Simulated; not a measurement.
# How long does PBE0 take for C2H6BeO2?

C2H6BeO2 has 11 atoms, and is taken here as neutral and with spin multiplicity 3, which need not be its ground state. A run at the PBE0-D4/def2-TZVP level (179 basis functions) needed 25 s, on 4 threads of an Arm Neoverse V1. Every run below took under a minute.

Neighbour distances: C–O 1.37 Å, Be–O 1.40 Å, C–H 1.11 Å. Single points, run with an electronic-structure code. Settings: unrestricted; no search from other starts. Hardware for each run: 4 threads of an Arm Neoverse V1.
- PBE-D4 (def2-TZVP, 179 functions; started from an earlier run): 8.0 s; energy −244.69512 hartree
- r²SCAN-D4 (def2-TZVP, 179 functions; started from an earlier run): 31 s; energy −244.85055 hartree
- HSE06-D4 (def2-SVP, 95 functions; also forces): 10 s; energy −244.38898 hartree, dipole 0.01 D
- PBE0-D4 (def2-TZVP, 179 functions): 25 s; energy −244.68972 hartree

No ratio to PBE-D4/def2-TZVP is drawn for r²SCAN-D4/def2-TZVP, HSE06-D4/def2-SVP or PBE0-D4/def2-TZVP, because of different settings or a start from an earlier run.

The PBE0-D4/def2-TZVP run was launched with `dft run in.yaml --threads 4 --pin off --events-out ev --progress --plain --max-ram 3916MiB`.

Times are wall-clock times, each measured once on a shared host, where other jobs can slow it. The program was a development build of December 2026, and later builds may differ in speed. The results hold for the settings shown, and need not be converged.
